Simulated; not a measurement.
# What HF and r²SCAN cost for SnGeHBrF2

SnGeHBrF2 has 6 atoms, and is taken here as neutral and with spin multiplicity 1. A run at the r²SCAN-D4/def2-SVP level (123 basis functions) finished in 1.4 s, on 2 threads of an Intel Xeon 6975P-C (Granite Rapids). Every run below took under ten seconds.

Neighbour distances: Sn–Br 2.48 Å, Ge–F 1.81 to 1.98 Å. No bond of normal length joins SnBr, GeF2 and H, which come within 2.17 Å. Single points, run with an electronic-structure code. Each run used 2 threads of an Intel Xeon 6975P-C (Granite Rapids).
- r²SCAN-D4 (def2-SVP, 123 functions; no search from other starts; core potential): 1.4 s; energy −5065.11954 hartree, HOMO–LUMO gap 3.44 eV
- HF (STO-3G, 74 functions): 0.70 s; energy −10756.34355 hartree

No ratio is drawn from the two times, since the runs differ in settings.

The r²SCAN-D4/def2-SVP run was launched with `dft run input.yaml --threads 2 --pin off --max-ram 4350MiB --events-out events.jsonl --progress --plain --runs-dir runs`.

Each time is the wall time of a single run on a host shared with other jobs, which makes it rough. The program was a development build of December 2026, and later builds may differ in speed. Unless noted, its times include a search for a lower state from other starts. The results hold for the settings shown, and need not be converged.
